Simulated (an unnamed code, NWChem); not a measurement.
# C5H6: results and run times by method

C5H6 (SMILES C=C1C=C1C) has 11 atoms, and is taken here as neutral and with spin multiplicity 1. A run at the CCSD(T)/def2-SVP level (100 basis functions) finished in 9.5 s in the unnamed code, on 2 threads of an Arm Neoverse V1.

Neighbour distances: C–C 1.32 to 1.47 Å, C–H 1.08 to 1.09 Å. Single points, run with the unnamed code. Each one ran with 2 threads of an Arm Neoverse V1.

| Method | Basis | Energy (hartree) | Correlation energy (hartree) | HOMO–LUMO gap (eV) | Dipole (D) | Wall time | Notes |
| --- | --- | --- | --- | --- | --- | --- | --- |
| BLYP-D4 | def2-TZVPP (239 functions) | −194.02639 | – | 3.49 | – | 3.2 s |  |
| revPBE-D4 | def2-TZVPP (239 functions) | −194.07445 | – | 3.53 | – | 3.2 s |  |
| B97M-V | def2-TZVPP (239 functions) | −194.11078 | – | 4.00 | – | 14 s |  |
| r²SCAN-D4 | def2-TZVPP (239 functions) | −193.98081 | – | 3.91 | 2.68 | 7.0 s | also forces |
| HSE06-D4 | def2-TZVPP (239 functions) | −193.85452 | – | 4.82 | – | 4.8 s |  |
| PBE0-D4 | def2-TZVPP (239 functions) | −193.86669 | – | 5.61 | – | 3.8 s |  |
| ωB97X-V | def2-TZVPP (239 functions) | −194.04112 | – | 10.13 | – | 12 s |  |
| B2PLYP | def2-TZVPP (239 functions) | −193.91798 | – | – | – | 8.5 s | 5 frozen orbitals |
| MP2 | def2-TZVPP (239 functions) | −193.58551 | −0.79427 | – | – | 8.5 s | 5 frozen orbitals |
| RPA@PBE | def2-TZVPP (239 functions) | −194.04483 | −1.29778 | – | – | 8.5 s | 5 frozen orbitals |
| CCSD(T) | def2-SVP (100 functions) | −193.30607 | −0.72749 | – | – | 9.5 s | 5 frozen orbitals |

With matching settings and hardware, PBE0-D4/def2-TZVPP took about 1.2 times as long as BLYP-D4/def2-TZVPP, B2PLYP/def2-TZVPP about 2.7 times and RPA@PBE/def2-TZVPP about 2.7 times. No ratio to BLYP-D4/def2-TZVPP is drawn for r²SCAN-D4/def2-TZVPP, MP2/def2-TZVPP or CCSD(T)/def2-SVP, because of different settings or possibly different loads on the hosts.

Neighbour distances: C–C 1.32 to 1.47 Å, C–H 1.08 to 1.09 Å. Single points with forces, run with NWChem 7.3.0. Each run used 1 thread of an Intel Xeon Platinum 8559C (Emerald Rapids).

| Method | Basis | Energy (hartree) | HOMO–LUMO gap (eV) | Dipole (D) | Notes |
| --- | --- | --- | --- | --- | --- |
| PBE | STO-3G (31 functions) | −191.38293 | – | 2.09 |  |
| B3LYP | 6-31G* (87 functions) | −194.02779 | 5.26 | 2.48 | Cartesian functions |

The CCSD(T)/def2-SVP run was launched with `dft run in.yaml --threads 2 --pin off --events-out ev --progress --plain --max-ram 4352MiB`.

Each time is the wall time of a single run on a shared host, where other jobs can slow it. The unnamed code was a development build of December 2026, and later builds may differ in speed. Unless noted, its times include a search for a lower state from other starts. The results hold for the settings shown, and need not be converged.
